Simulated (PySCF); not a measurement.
# PbOF at 2 levels of theory: results, times and hardware

PbOF has 3 atoms, and is taken here with a charge of −1 and with spin multiplicity 1. A run at the TPSSh level (54 basis functions) took 1.3 s in PySCF, on 2 threads of an Arm Neoverse V2, building on an earlier run. Every run below took under ten seconds.

Neighbour distances: Pb–F 2.15 Å, Pb–O 1.98 Å. Single points with forces, run with PySCF 2.14.0. Settings: Pb def2-SVP with ECP60, O def2-SVP, F def2-SVP (54 functions); density fitting; started from an earlier run. Hardware for each run: 2 threads of an Arm Neoverse V2.

| Method | Energy (hartree) | HOMO–LUMO gap (eV) | Wall time |
| --- | --- | --- | --- |
| HF | −365.96728 | 9.65 | 0.50 s |
| TPSSh | −367.76634 | 3.21 | 1.3 s |

No ratio is drawn from the two times, because of a start from an earlier run. The highest filled level lies above zero in at least one run, where the extra charge is then held only by the finite basis.

The TPSSh run was launched with `OMP_NUM_THREADS=2 python run.py`.

Times are wall-clock times, each measured once on a shared host, where other jobs can slow it. The results hold for the settings shown, and need not be converged.
